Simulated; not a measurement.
# What PBE and HSE06 cost for SrTiN2

The system is a crystal of composition SrTiN2. A run at the HSE06 level (4 atoms, 6×6×6 k mesh) needed 6.5 min, on 4 threads of an Arm Neoverse N1. Every run below took under ten minutes.

Cell: 4 atoms, space group R-3m, edges of 6.056 Å, angles of 30.6°, 12.74 Å³ per atom. Single points with bands on a path and Wannier functions, run with an electronic-structure code. Settings: no spin polarisation. Each run used 4 threads of an Arm Neoverse N1.
- PBE (plane waves to 420 eV with PAW; 8×8×8 mesh; also fields on a grid): 8.1 s; no gap
- r²SCAN (plane waves to 500 eV with PAW; 8×8×8 mesh; also fields on a grid): 10 s; gap 0.10 eV
- HSE06 (plane waves to 420 eV with PAW; 6×6×6 mesh): 6.5 min; gap 0.64 eV

No ratio to PBE is drawn for r²SCAN or HSE06, since the runs differ in settings.

The HSE06 run was launched with `dft run input.yaml --threads 4 --pin off --max-ram 3686MiB --backend cpu --events-out ev --progress --plain --runs-dir out`.

Times are wall-clock times, each measured once on a host shared with other jobs, which makes it rough. The program was a development build of December 2026, and later builds may differ in speed. Gaps are read on the k mesh, which can miss the band edges. The results hold for the settings shown, and need not be converged.
